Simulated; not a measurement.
How long does r²SCAN take for CHBO2?

CHBO2 (SMILES [O-][C]1BO1) has 5 atoms, and is taken here with a charge of −1 and with spin multiplicity 2. A run at the r²SCAN-D4/def2-SVPD level (94 basis functions) needed 1.6 s, on 2 threads of an Arm Neoverse V2. Every run below took under ten seconds.

Neighbour distances: C–O 1.24 to 1.55 Å, B–O 1.46 Å, B–C 1.41 Å, B–H 1.17 Å. Single points, computed with an electronic-structure code. Settings: unrestricted. Hardware for each run: 2 threads of an Arm Neoverse V2.

Method     Basis                     Energy (hartree)  Wall time  Notes
r²SCAN-D4  def2-SVPD (94 functions)  −213.73984        1.6 s      no search from other starts
HF         STO-3G (21 functions)     −209.81970        0.08 s

No ratio is drawn from the two times, since the runs differ in settings.

The r²SCAN-D4/def2-SVPD run was launched with:
    dft run input.yaml --threads 2 --pin off --max-ram 4350MiB --events-out events.jsonl --progress --plain --runs-dir runs

Times are wall-clock times, each measured once on a host shared with other jobs, which makes it rough. The times of the program are those of a development build of December 2026. Unless noted, its times include a search for a lower state from other starts. Results belong to these settings; their convergence is not shown here.
